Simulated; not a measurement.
# CH6FSi2: results and run times by method

CH6FSi2 has 10 atoms, and is taken here with a charge of −1 and with spin multiplicity 1. A run at the r²SCAN-D4/def2-SVPD level (139 basis functions) took 2.6 s, on 2 threads of an Arm Neoverse V2. Every run below took under ten seconds.

Neighbour distances include: Si–Si 2.51 Å, Si–F 1.64 Å, Si–C 1.87 to 1.93 Å, Si–H 1.46 to 1.53 Å. Single points, computed with an electronic-structure code. Each run used 2 threads of an Arm Neoverse V2.

| Method | Basis | Energy (hartree) | Wall time | Notes |
| --- | --- | --- | --- | --- |
| r²SCAN-D4 | def2-SVPD (139 functions) | −720.18500 | 2.6 s | no search from other starts |
| HF | STO-3G (34 functions) | −709.93639 | 0.12 s |  |

No cost ratio is given, since the runs differ in settings.

The r²SCAN-D4/def2-SVPD run was launched with `dft run input.yaml --threads 2 --pin off --max-ram 4350MiB --events-out events.jsonl --progress --plain --runs-dir runs`.

Each time is the wall time of a single run on a shared host, where other jobs can slow it. The times of the program are those of a development build of December 2026. Unless noted, its times include a search for a lower state from other starts. The results hold for the settings shown, and need not be converged.
